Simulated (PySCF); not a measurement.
# C2H7F3SSi2 at 2 levels of theory: results, times and hardware

C2H7F3SSi2 (SMILES CSC[Si](F)(F)[SiH2]F) has 15 atoms, and is taken here as neutral and with spin multiplicity 1. An NMR calculation at the B97-2/pcSseg-1 level (192 basis functions) took 51 s in PySCF, on 1 thread of an Arm Neoverse N1. Every run below took under a minute.

Neighbour distances include: Si–Si 2.29 Å, Si–F 1.61 Å, C–S 1.81 to 1.83 Å, Si–C 1.90 Å. NMR calculations, computed with PySCF 2.14.0 (with in-house routines). Settings: density fitting. Each one ran with 1 thread of an Arm Neoverse N1.

| Method | Basis | Mean C shielding (ppm) | Mean H shielding (ppm) | HOMO–LUMO gap (eV) | Wall time | Notes |
| --- | --- | --- | --- | --- | --- | --- |
| B97-2 | pcSseg-1 (192 functions) | 162.4 | 28.70 | 5.49 | 51 s | continuum solvent, tetrahydrofuran |
| ωB97X | cc-pVDZ (159 functions) | 180.2 | 29.10 | 10.24 | 52 s |  |

No cost ratio is given, since the runs differ in settings.

Each time is the wall time of a single run on a shared host, where other jobs can slow it. The results hold for the settings shown, and need not be converged.
